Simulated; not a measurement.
# Pd3H4 at 6 levels of theory: results, times and hardware

Pd3H4 has 7 atoms, and is taken here with a charge of −1 and with spin multiplicity 2. A run at the MP2/def2-TZVPD level (156 basis functions) took 6.0 s, on 4 threads of an Arm Neoverse V2, building on an earlier run. Every run below took under a minute.

Neighbour distances: Pd–Pd 2.55 to 2.72 Å, Pd–H 1.61 to 1.71 Å. Single points, computed with an electronic-structure code. Settings: def2-TZVPD (156 functions); unrestricted; no search from other starts; core potential; started from an earlier run. Each run used 4 threads of an Arm Neoverse V2.

| Method | Energy (hartree) | Correlation energy (hartree) | Wall time | Notes |
| --- | --- | --- | --- | --- |
| PBE-D4 | −386.27924 | – | 3.8 s | also forces |
| r²SCAN-D4 | −386.33799 | – | 8.0 s |  |
| PBE0-D4 | −386.13818 | – | 7.5 s |  |
| r²SCAN0-D4 | −386.14966 | – | 28 s |  |
| ωB97X-V | −386.01988 | – | 49 s |  |
| MP2 | −384.92768 | −1.56139 | 6.0 s | no frozen orbitals |

No ratio to PBE-D4 is drawn for the higher levels, since the runs differ in settings. ⟨S²⟩ of the unrestricted determinant reaches 1.72, against 0.75 for a pure spin state.

The MP2 run was launched with `dft run in.yaml --threads 4 --pin off --events-out ev --progress --plain --max-ram 3916MiB`.

Times are wall-clock times, each measured once on a shared host, where other jobs can slow it. The times of the program are those of a development build of December 2026. The results hold for the settings shown, and need not be converged.
